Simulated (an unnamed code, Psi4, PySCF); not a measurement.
# The cost of calculations on C2H3O

C2H3O has 6 atoms, and is taken here as neutral and with spin multiplicity 2. A run at the CCSDT(Q)/cc-pVTZ level (132 basis functions) took 5.6 min in the unnamed code, on one NVIDIA H100 GPU and 2 threads of an AMD EPYC 7R13 (Zen 3).

Neighbour distances: C–O 1.20 Å, C–C 1.51 Å, C–H 1.09 Å. Single points, computed with the unnamed code.

| Method | Basis | Energy (hartree) | Correlation energy (hartree) | Wall time | Hardware | Notes |
| --- | --- | --- | --- | --- | --- | --- |
| LDA | cc-pVTZ (132 functions) | −151.96264 | – | 11 s | 1 × NVIDIA H100 + 2 threads, AMD EPYC 7R13 (Zen 3) | unrestricted |
| PBE | cc-pVTZ (132 functions) | −153.05564 | – | 8.0 s | 1 × NVIDIA H100 + 2 threads, AMD EPYC 7R13 (Zen 3) | unrestricted |
| B97M-V | cc-pVTZ (132 functions) | −153.21217 | – | 8.0 s | 1 × NVIDIA H100 + 2 threads, AMD EPYC 7R13 (Zen 3) | unrestricted |
| r²SCAN | cc-pVQZ (255 functions) | −153.16558 | – | 7.0 s | 1 × NVIDIA H100 + 2 threads, AMD EPYC 7R13 (Zen 3) | unrestricted |
| HF | cc-pVTZ (132 functions) | −152.35394 | – | 2.6 s | 1 thread, AMD EPYC 7R13 (Zen 3) | unrestricted |
| B3LYP | cc-pVTZ (132 functions) | −153.24234 | – | 9.0 s | 1 × NVIDIA H100 + 2 threads, AMD EPYC 7R13 (Zen 3) | unrestricted |
| CAM-B3LYP | cc-pVTZ (132 functions) | −153.16859 | – | 3.8 s | 1 × NVIDIA H100 + 2 threads, AMD EPYC 7R13 (Zen 3) | unrestricted |
| HSE06 | cc-pVTZ (132 functions) | −153.05099 | – | 4.0 s | 1 × NVIDIA H100 + 2 threads, AMD EPYC 7R13 (Zen 3) | unrestricted |
| PBE-QIDH | cc-pVTZ (132 functions) | −153.03302 | – | 7.5 s | 1 × NVIDIA H100 + 2 threads, AMD EPYC 7R13 (Zen 3) | 3 frozen orbitals; unrestricted |
| RPA@PBE | cc-pVTZ (132 functions) | −153.19375 | −0.87413 | 11 s | 1 × NVIDIA H100 + 2 threads, AMD EPYC 7R13 (Zen 3) | 3 frozen orbitals; unrestricted |
| FIC-NEVPT4(SD)(9,9) | STO-3G (18 functions) | −150.52579 | – | 12 s | 1 thread, AMD EPYC 7R13 (Zen 3) | frozen core; restricted open-shell |
| CCSD(T) | cc-pVTZ (132 functions) | −152.93578 | −0.58183 | 2.7 s | 1 × NVIDIA H100 + 2 threads, AMD EPYC 7R13 (Zen 3) | 3 frozen orbitals; unrestricted |
| CCSD(T) | cc-pVQZ (255 functions) | −152.98142 | −0.61619 | 18 s | 1 × NVIDIA H100 + 2 threads, AMD EPYC 7R13 (Zen 3) | 3 frozen orbitals; unrestricted |
| CCSDT(Q) | cc-pVTZ (132 functions) | −152.93781 | −0.58386 | 5.6 min | 1 × NVIDIA H100 + 2 threads, AMD EPYC 7R13 (Zen 3) | 3 frozen orbitals; unrestricted |
| CCSDTQ | STO-3G (18 functions) | −150.52894 | −0.20073 | 2.8 min | 1 thread, AMD EPYC 7R13 (Zen 3) | 3 frozen orbitals; unrestricted |
| full CI | STO-3G (18 functions) | −150.52901 | – | 11 s | 1 × NVIDIA H100 + 2 threads, AMD EPYC 7R13 (Zen 3) | 3 frozen orbitals; restricted open-shell |

No ratio to PBE/cc-pVTZ is drawn for the higher levels, because of different hardware or settings or searches for a lower state. ⟨S²⟩ of the unrestricted determinant reaches 0.94, against 0.75 for a pure spin state. CCSDT(Q)/cc-pVTZ lies 2.03 millihartree below CCSD(T)/cc-pVTZ. The T1 diagnostic reaches 0.046, so coupled cluster is less dependable here than usual. A busy host probably lengthened several of these runs.

Neighbour distances at the start: C–O 1.18 Å, C–C 1.50 Å, C–H 1.09 Å. Geometry optimisations, computed with the unnamed code. Settings: def2-TZVPP (135 functions); unrestricted. Each run used 2 threads of an Intel Xeon at 2.5 GHz (Skylake/Cascade Lake).

| Method | Energy (hartree) | Correlation energy (hartree) | Dipole (D) | Wall time | Notes |
| --- | --- | --- | --- | --- | --- |
| PBE-D4 | −153.06508 | – | 2.47 | 24 s |  |
| r²SCAN-D4 | −153.16048 | – | 2.58 | 38 s |  |
| B3LYP-D4 | −153.25318 | – | 2.55 | 41 s |  |
| B2PLYP | −153.12552 | – | – | 2.1 min | 3 frozen orbitals |
| MP2 | −152.89802 | −0.53602 | – | 84 s | 3 frozen orbitals |

No ratio to PBE-D4 is drawn for the higher levels, because of different settings or possibly different numbers of steps.

Neighbour distances: C–O 1.18 Å, C–C 1.50 Å, C–H 1.09 Å. Single points, computed with Psi4 1.11. Settings: def2-TZVP (111 functions); unrestricted.

| Method | Energy (hartree) | Correlation energy (hartree) | Dipole (D) | Notes |
| --- | --- | --- | --- | --- |
| PBE | −153.06130 | – | 2.42 | also forces |
| r²SCAN | −153.15867 | – | 2.56 | also forces |
| HF | −152.36177 | – | 2.97 | also forces |
| ωB97X-V | −153.19145 | – | 2.60 |  |
| DSD-PBEP86 | −152.97984 | – | – | 3 frozen orbitals |
| MP2 | −152.88888 | −0.52711 | – | 3 frozen orbitals |
| MP3 | −152.90138 | −0.53961 | – | 3 frozen orbitals |

The geometry is the same as just above. Single points, computed with PySCF 2.14.0. Settings: def2-TZVP (111 functions); unrestricted.

| Method | Energy (hartree) | Correlation energy (hartree) | Dipole (D) | Notes |
| --- | --- | --- | --- | --- |
| PBE | −153.06130 | – | 2.42 |  |
| r²SCAN | −153.15867 | – | 2.56 |  |
| PBE0 | −153.06554 | – | 2.58 |  |
| B2PLYP | −153.12196 | – | – | 3 frozen orbitals |
| MP2 | −152.88888 | −0.52711 | – | 3 frozen orbitals |

The CCSDT(Q)/cc-pVTZ run was launched with `dft run in.yaml --threads 2 --pin off --events-out ev --progress --plain --max-ram 34560MiB --backend cuda --devices 0, --max-vram 37GiB`.

Each time is the wall time of a single run on a host shared with other jobs, which makes it rough. Other jobs may have used the GPU too. The unnamed code was a development build of December 2026, and later builds may differ in speed. Unless noted, its times include a search for a lower state from other starts. The results hold for the settings shown, and need not be converged.
